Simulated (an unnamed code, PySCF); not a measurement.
# What r²SCAN and CCSD(T) cost for CH9NSi4

CH9NSi4 (SMILES N#C[Si]([SiH3])([SiH3])[SiH3]) has 15 atoms, and is taken here as neutral and with spin multiplicity 1. A run at the CCSD(T)/def2-SVP level (145 basis functions) needed 1.9 min in the unnamed code, on 2 threads of an AMD EPYC (Zen 3).

Neighbour distances: Si–Si 2.36 Å, Si–C 1.87 Å, C–N 1.16 Å, Si–H 1.49 Å. Single points, run with the unnamed code. Hardware for each run: 2 threads of an AMD EPYC (Zen 3).

| Method | Basis | Energy (hartree) | Correlation energy (hartree) | Wall time | Notes |
| --- | --- | --- | --- | --- | --- |
| MP2 | def2-TZVPP (356 functions) | −1254.19887 | −0.83619 | 84 s | 22 frozen orbitals |
| CCSD(T) | def2-SVP (145 functions) | −1253.63383 | −0.79041 | 1.9 min | 22 frozen orbitals |

No ratio is drawn from the two times, since the runs differ in settings.

Another geometry was used too. Neighbour distances: Si–Si 2.35 Å, Si–C 1.86 Å, C–N 1.16 Å, Si–H 1.49 Å. NMR calculation with field gradients, computed with PySCF 2.14.0 (with in-house routines). Settings: pcSseg-1 (175 functions); density fitting; PBE0. Result: mean C shielding 60.8 ppm, mean H shielding 27.44 ppm, HOMO–LUMO gap 7.61 eV.

Another geometry was used too. Neighbour distances: Si–Si 2.34 Å, Si–C 1.87 Å, C–N 1.15 Å, Si–H 1.46 to 1.47 Å. Single point, run with the unnamed code. Settings: def2-SVP (145 functions); no search from other starts. r²SCAN-D4 took 12 s on 2 threads of an AMD EPYC (Zen 3). Result: energy −1255.62058 hartree, HOMO–LUMO gap 6.10 eV.

The CCSD(T)/def2-SVP run was launched with `dft run input.yaml --threads 2 --pin off --max-ram 5220MiB --events-out events.jsonl --progress --plain --runs-dir runs`.

Each time is the wall time of a single run on a host shared with other jobs, which makes it rough. The unnamed code was a development build of December 2026, and later builds may differ in speed. Unless noted, its times include a search for a lower state from other starts. Results belong to these settings; their convergence is not shown here.
